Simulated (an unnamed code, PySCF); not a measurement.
# How long does PBE0 take for CH3F3O?

CH3F3O (SMILES FC(F)F.O) has 8 atoms, and is taken here as neutral and with spin multiplicity 1. An NMR calculation at the PBE0/pcSseg-2 level (222 basis functions) finished in 12 s in PySCF, on 1 thread of an AMD EPYC 9R45 (Zen 5).

Neighbour distances: C–F 1.34 Å, O–H 0.96 Å, C–H 1.10 Å. No bond of normal length joins CHF3 and H2O, which come within 2.16 Å. NMR calculation with field gradients, computed with PySCF 2.14.0 (with in-house routines). Settings: pcSseg-2 (222 functions); density fitting. PBE0 took 12 s on 1 thread of an AMD EPYC 9R45 (Zen 5). Result: mean C shielding 56.3 ppm, mean H shielding 28.13 ppm, HOMO–LUMO gap 9.65 eV.

Neighbour distances at the start: C–F 1.33 Å, O–H 0.96 Å, C–H 1.10 Å. No bond of normal length joins H2O and CHF3, which come within 2.34 Å. Geometry optimisation, computed with the unnamed code. Settings: 6-31G (51 functions), PBE-D4. Result: energy −414.14029 hartree, dipole 3.50 D.

Each time is the wall time of a single run on a host shared with other jobs, which makes it rough. Results belong to these settings; their convergence is not shown here.
